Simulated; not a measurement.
The cost of calculations on Si2H3OCl3

Si2H3OCl3 (SMILES Cl[SiH2]O[SiH](Cl)Cl) has 9 atoms, and is taken here as neutral and with spin multiplicity 1. A run at the CCSD(T)/def2-TZVPP level (283 basis functions) took 6.5 s, on one NVIDIA H100 GPU and 2 threads of an AMD EPYC 7R13 (Zen 3). Every run below took under ten seconds.

Neighbour distances: Si–Cl 2.03 to 2.04 Å, Si–O 1.62 to 1.63 Å, Si–H 1.47 to 1.48 Å. Single points, run with an electronic-structure code. Hardware for each run: one NVIDIA H100 GPU and 2 threads of an AMD EPYC 7R13 (Zen 3).

Method     Basis                       Energy (hartree)  Correlation energy (hartree)  HOMO–LUMO gap (eV)  Dipole (D)  Wall time  Notes
PBE-D4     def2-TZVPP (283 functions)  −2036.02871       –                             6.86                0.85        2.8 s      also forces
r²SCAN-D4  def2-TZVPP (283 functions)  −2036.79721       –                             7.61                0.90        3.2 s      also forces
B3LYP-D4   def2-TZVPP (283 functions)  −2037.07157       –                             8.72                0.91        3.1 s      also forces
PBE0-D4    def2-TZVPP (283 functions)  −2036.20041       –                             9.15                –           2.9 s
ωB97X-V    def2-TZVPP (283 functions)  −2036.65087       –                             13.65               –           4.1 s
B2PLYP     def2-TZVPP (283 functions)  −2036.29631       –                             –                   –           4.1 s      26 frozen orbitals
MP2        def2-QZVPP (497 functions)  −2034.53634       −1.12706                      –                   –           4.0 s      26 frozen orbitals
CCSD(T)    def2-TZVPP (283 functions)  −2034.48844       −1.14022                      –                   –           6.5 s      26 frozen orbitals

No ratio to PBE-D4/def2-TZVPP is drawn for the higher levels, because of different settings or a GPU on a shared host.

The CCSD(T)/def2-TZVPP run was launched with:
    dft run in.yaml --threads 2 --pin off --events-out ev --progress --plain --max-ram 22528MiB --backend cuda --devices 0, --max-vram 18GiB

Each time is the wall time of a single run on a host shared with other jobs, which makes it rough. Other jobs may have used the GPU too. The times of the program are those of a development build of December 2026. Unless noted, its times include a search for a lower state from other starts. The results hold for the settings shown, and need not be converged.
